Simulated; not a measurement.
# The cost of calculations on C4H3ClOS

C4H3ClOS (SMILES Oc1ccsc1Cl) has 10 atoms, and is taken here as neutral and with spin multiplicity 1. A run at the CCSD(T)/def2-SVP level (121 basis functions) finished in 22 s, on 2 threads of an Intel Xeon Platinum 8259CL (Cascade Lake). Every run below took under a minute.

Neighbour distances include: C–Cl 1.73 Å, C–S 1.73 to 1.74 Å, C–O 1.35 Å, C–C 1.38 to 1.43 Å. Single points, run with an electronic-structure code. Each run used 2 threads of an Intel Xeon Platinum 8259CL (Cascade Lake).

| Method | Basis | Energy (hartree) | Correlation energy (hartree) | Wall time | Notes |
| --- | --- | --- | --- | --- | --- |
| MP2 | def2-TZVPP (281 functions) | −1086.41950 | −1.23213 | 17 s | 15 frozen orbitals |
| CCSD(T) | def2-SVP (121 functions) | −1085.67439 | −1.05122 | 22 s | 15 frozen orbitals |

No ratio is drawn from the two times, since the runs differ in settings.

Another geometry was used too. Neighbour distances include: C–Cl 1.72 Å, C–S 1.72 to 1.73 Å, C–O 1.35 Å, C–C 1.35 to 1.42 Å. Single point, computed with an electronic-structure code. Settings: def2-SVP (121 functions); no search from other starts. r²SCAN-D4 took 4.2 s on 2 threads of an Intel Xeon Platinum 8259CL (Cascade Lake). Result: energy −1087.20795 hartree, HOMO–LUMO gap 4.27 eV.

The CCSD(T)/def2-SVP run was launched with `dft run input.yaml --threads 2 --pin off --max-ram 5220MiB --events-out events.jsonl --progress --plain --runs-dir runs`.

Times are wall-clock times, each measured once on a host shared with other jobs, which makes it rough. The times of the program are those of a development build of December 2026. Unless noted, its times include a search for a lower state from other starts. The results hold for the settings shown, and need not be converged.
